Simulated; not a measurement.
# The cost of calculations on CH6FNO2Si

CH6FNO2Si (SMILES CO[Si](N)(O)F) has 12 atoms, and is taken here as neutral and with spin multiplicity 1. A run at the CCSD(T)/def2-TZVPP level (281 basis functions) finished in 3.7 min, on 4 threads of an Intel Xeon Platinum 8259CL (Cascade Lake). Every run below took under five minutes.

Neighbour distances include: Si–F 1.60 Å, Si–O 1.62 to 1.63 Å, Si–N 1.69 Å, C–O 1.41 Å. Single points, run with an electronic-structure code. Each one ran with 4 threads of an Intel Xeon Platinum 8259CL (Cascade Lake).

| Method | Basis | Energy (hartree) | Correlation energy (hartree) | HOMO–LUMO gap (eV) | Dipole (D) | Wall time | Notes |
| --- | --- | --- | --- | --- | --- | --- | --- |
| LDA | def2-TZVPP (281 functions) | −632.93177 | – | 6.29 | – | 1.6 s |  |
| revPBE-D4 | def2-TZVPP (281 functions) | −636.46404 | – | 6.28 | – | 2.4 s |  |
| B97M-V | def2-TZVPP (281 functions) | −636.46205 | – | 6.93 | – | 8.5 s |  |
| r²SCAN-D4 | def2-TZVPP (281 functions) | −636.43664 | – | 7.30 | 1.26 | 4.8 s | also forces |
| HSE06-D4 | def2-TZVPP (281 functions) | −636.11950 | – | 7.90 | – | 4.0 s |  |
| PBE0-D4 | def2-TZVPP (281 functions) | −636.14239 | – | 8.68 | – | 3.6 s |  |
| r²SCAN0-D4 | def2-TZVPP (281 functions) | −636.38857 | – | 9.38 | – | 4.9 s |  |
| B2PLYP | def2-TZVPP (281 functions) | −636.28404 | – | – | – | 7.0 s | 10 frozen orbitals |
| MP2 | def2-QZVPP (535 functions) | −635.64869 | −1.32492 | – | – | 27 s | 10 frozen orbitals |
| RPA@PBE | def2-TZVPP (281 functions) | −636.13156 | −1.90545 | – | – | 6.5 s | 10 frozen orbitals |
| CCSD(T) | def2-TZVPP (281 functions) | −635.59184 | −1.29502 | – | – | 3.7 min | 10 frozen orbitals |

On like hardware and at like settings, B2PLYP/def2-TZVPP took about 4.5 times as long as LDA/def2-TZVPP, RPA@PBE/def2-TZVPP about 4.2 times and CCSD(T)/def2-TZVPP about 140 times. No ratio to LDA/def2-TZVPP is drawn for r²SCAN-D4/def2-TZVPP or MP2/def2-QZVPP, since the runs differ in settings.

The CCSD(T)/def2-TZVPP run was launched with `dft run in.yaml --threads 4 --pin off --events-out ev --progress --plain --max-ram 10444MiB`.

Each time is the wall time of a single run on a shared host, where other jobs can slow it. The times of the program are those of a development build of December 2026. Unless noted, its times include a search for a lower state from other starts. The results hold for the settings shown, and need not be converged.
